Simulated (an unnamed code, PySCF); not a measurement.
# Timings for C5H10B2: r²SCAN, CCSD(T) and more

C5H10B2 (SMILES BC1BCCC1=C) has 17 atoms, and is taken here as neutral and with spin multiplicity 1. A run at the CCSD(T)/def2-SVP level (148 basis functions) needed 29 s in the unnamed code, on 4 threads of an Arm Neoverse V1.

Neighbour distances: C–C 1.34 to 1.54 Å, B–C 1.56 to 1.58 Å, C–H 1.09 to 1.11 Å, B–H 1.21 Å. Single points, run with the unnamed code. Each one ran with 4 threads of an Arm Neoverse V1.
- MP2 (def2-TZVPP, 357 functions; 7 frozen orbitals): 9.3 s; energy −245.59859 hartree, correlation energy −1.02552 hartree
- CCSD(T) (def2-SVP, 148 functions; 7 frozen orbitals): 29 s; energy −245.26613 hartree, correlation energy −0.95435 hartree

No cost ratio is given, since the runs differ in settings.

Another geometry was used too. Neighbour distances: C–C 1.32 to 1.54 Å, B–C 1.57 to 1.58 Å, C–H 1.08 to 1.09 Å, B–H 1.17 Å. NMR calculation with field gradients and a triplet excitation, computed with PySCF 2.14.0 (with in-house routines). Settings: pcSseg-1 (169 functions); density fitting; PBE0. Result: mean C shielding 99.3 ppm, mean H shielding 26.95 ppm, HOMO–LUMO gap 4.86 eV.

Neighbour distances: C–C 1.32 to 1.54 Å, B–C 1.57 to 1.58 Å, C–H 1.08 to 1.09 Å, B–H 1.17 Å. Single point, run with the unnamed code. Settings: def2-SVP (148 functions); no search from other starts. r²SCAN-D4 took 2.1 s on 4 threads of an Arm Neoverse V1. Result: energy −245.85741 hartree.

The CCSD(T)/def2-SVP run was launched with `dft run input.yaml --threads 4 --pin off --max-ram 7830MiB --events-out events.jsonl --progress --plain --runs-dir runs`.

Times are wall-clock times, each measured once on a shared host, where other jobs can slow it. The times of the unnamed code are those of a development build of December 2026. Unless noted, its times include a search for a lower state from other starts. The results hold for the settings shown, and need not be converged.
